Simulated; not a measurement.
# LuHg3O3: results and run times by method

The system is a crystal of composition LuHg3O3. A run at the r²SCAN level (7 atoms, 8×8×4 k mesh) took 78 s, on 1 thread of an AMD EPYC 7R43 (Zen 3). Every run below took under five minutes.

Cell: 7 atoms, space group P4mm, edges of 4.235, 4.235 and 8.955 Å, angles of 90°, 22.95 Å³ per atom. Single points with forces and stress, computed with an electronic-structure code. Settings: no spin polarisation. Each run used 1 thread of an AMD EPYC 7R43 (Zen 3).
- PBE (plane waves to 420 eV with PAW; 6×6×4 mesh): 23 s; no gap, pressure 0.1 GPa, largest force 0.027 eV/Å
- r²SCAN (plane waves to 500 eV with PAW; 8×8×4 mesh): 78 s; no gap, pressure −2.5 GPa, largest force 0.245 eV/Å

No ratio is drawn from the two times, since the runs differ in settings.

The r²SCAN run was launched with `dft run input.yaml --threads 1 --pin off --max-ram 2560MiB --backend cpu --events-out ev --progress --plain --runs-dir out`.

Times are wall-clock times, each measured once on a shared host, where other jobs can slow it. The times of the program are those of a development build of December 2026. Results belong to these settings; their convergence is not shown here.
